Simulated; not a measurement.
How long does RPA@PBE take for AuSi3?

AuSi3 has 4 atoms, and is taken here with a charge of +1 and with spin multiplicity 5, which need not be its ground state. A run at the RPA@PBE/def2-TZVP level (151 basis functions) took 4.4 s, on 4 threads of an Arm Neoverse V2, building on an earlier run. Every run below took under a minute.

Neighbour distances: Au–Si 2.42 Å, Si–Si 2.41 Å. Single points, run with an electronic-structure code. Settings: def2-TZVP (151 functions); unrestricted; no search from other starts; core potential; started from an earlier run. Hardware for each run: 4 threads of an Arm Neoverse V2.

Method     Energy (hartree)  Correlation energy (hartree)  Wall time  Notes
PBE-D4     −1003.48393       –                             2.5 s
r²SCAN-D4  −1003.83909       –                             8.0 s
HF         −1001.23582       –                             6.0 s
B3LYP-D4   −1003.96282       –                             4.3 s
PBE0-D4    −1003.49257       –                             3.9 s
ωB97X-V    −1003.63247       –                             26 s
PBE-QIDH   −1003.01895       –                             7.5 s      15 frozen orbitals
RPA@PBE    −1002.22156       −1.05222                      4.4 s      15 frozen orbitals

No ratio to PBE-D4 is drawn for the higher levels, because of a start from an earlier run.

The RPA@PBE run was launched with:
    dft run in.yaml --threads 4 --pin off --events-out ev --progress --plain --max-ram 3916MiB

Each time is the wall time of a single run on a host shared with other jobs, which makes it rough. The times of the program are those of a development build of December 2026. The results hold for the settings shown, and need not be converged.
